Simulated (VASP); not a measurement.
# How long does HSE06 take for CoF2?

The system is a crystal of composition CoF2. A run at the HSE06 level (6 atoms, 2×2×3 k mesh) took 13 min in VASP, with 1 MPI rank on an Intel Xeon.

Cell: 6 atoms, space group P4_2/mnm, edges of 4.695, 4.695 and 3.180 Å, angles of 90°, 11.68 Å³ per atom. Single points with forces, stress and populations, run with VASP 6.6.1. Settings: spin-polarised.

| Method | Basis | k mesh | Gap (eV) | Pressure (GPa) | Largest force (eV/Å) | Wall time | Hardware | Notes |
| --- | --- | --- | --- | --- | --- | --- | --- | --- |
| PBE | PAW (Co, F), 600 eV | 4×4×6 | 0.51 | 2.5 | 0.028 | 2.1 min | 1 MPI rank, Intel Xeon Platinum 8375C (Ice Lake) | also fields on a grid |
| r²SCAN | PAW (Co, F), 660 eV | 4×4×6 | 1.76 | −1.9 | 0.035 | 5.8 min | 1 MPI rank, Intel Xeon |  |
| HSE06 | PAW (Co, F), 520 eV | 2×2×3 | 5.10 | 1.0 | 0.065 | 13 min | 1 MPI rank, Intel Xeon |  |

No ratio to PBE is drawn for r²SCAN or HSE06, since the runs differ in hardware and settings. The times of r²SCAN and HSE06 include a first step with PBE, which took 1.8 min and 22 s.

Each step of the HSE06 run was launched with `mpirun -np 1 vasp_std > vasp.out`.

Each time is the wall time of a single run on a shared host, where other jobs can slow it. Gaps are read on the k mesh, which can miss the band edges. The results hold for the settings shown, and need not be converged.
